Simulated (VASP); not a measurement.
LiC2N3: results and run times by method

The system is a periodic cell of composition LiC2N3. A run at the r²SCAN level (24 atoms, 5×5×3 k mesh) finished in 5.7 min in VASP, on one NVIDIA H100 GPU and 4 MPI ranks on an AMD EPYC 7R13 (Zen 3). Every run below took under ten minutes.

Cell: 24 atoms, space group P2/c, edges of 5.370, 5.316 and 11.944 Å, angles of 90°, 101.3° and 90°, 13.93 Å³ per atom. Single points with forces, stress and field gradients, run with VASP 6.6.1. Settings: a 5×5×3 k mesh; no spin polarisation.

Method  Basis                      Gap (eV)  Pressure (GPa)  Largest force (eV/Å)  Wall time  Hardware
PBE     PAW (C, Li_sv, N), 650 eV  4.71      −0.7            0.172                 4.6 min    1 × NVIDIA H100 + 1 MPI rank, AMD EPYC 7R13 (Zen 3)
r²SCAN  PAW (C, Li_sv, N), 720 eV  5.12      −3.3            0.813                 5.7 min    1 × NVIDIA H100 + 4 MPI ranks, AMD EPYC 7R13 (Zen 3)

No cost ratio is given, since the runs differ in hardware and settings. The time of r²SCAN includes a first step with PBE, which took 2.5 min. A busy host probably lengthened the runs of PBE and r²SCAN.

Each step of the r²SCAN run was launched with:
    mpirun -np 4 vasp_std > vasp.out

Each time is the wall time of a single run on a host shared with other jobs, which makes it rough. Other jobs may have used the GPU too. Gaps are read on the k mesh, which can miss the band edges. The results hold for the settings shown, and need not be converged.
